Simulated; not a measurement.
# C2H8HfO3Se at 2 levels of theory: results, times and hardware

C2H8HfO3Se has 15 atoms, and is taken here with a charge of −1 and with spin multiplicity 2. A run at the r²SCANh-D3(BJ)-ATM/def2-TZVPP level (371 basis functions) needed 12 s, on one NVIDIA H100 GPU and 2 threads of an AMD EPYC 7R13 (Zen 3).

Neighbour distances include: Hf–Se 2.62 Å, Hf–O 1.91 to 1.92 Å, C–O 1.39 Å, Se–H 1.47 Å. Single points, computed with an electronic-structure code. Settings: unrestricted; core potential. Each run used one NVIDIA H100 GPU and 2 threads of an AMD EPYC 7R13 (Zen 3).

| Method | Basis | Energy (hartree) | Wall time | Notes |
| --- | --- | --- | --- | --- |
| LC-ωPBE | def2-TZVPD (366 functions) | −2756.12251 | 8.0 s |  |
| r²SCANh-D3(BJ)-ATM | def2-TZVPP (371 functions) | −2756.42300 | 12 s | also forces |

No cost ratio is given, since the runs differ in settings.

The r²SCANh-D3(BJ)-ATM/def2-TZVPP run was launched with `dft run in.yaml --threads 2 --pin off --events-out ev --progress --plain --max-ram 31744MiB --backend cuda --devices 0, --max-vram 18GiB`.

Times are wall-clock times, each measured once on a shared host, where other jobs can slow it. Other jobs may have used the GPU too. The program was a development build of December 2026, and later builds may differ in speed. Unless noted, its times include a search for a lower state from other starts. The results hold for the settings shown, and need not be converged.
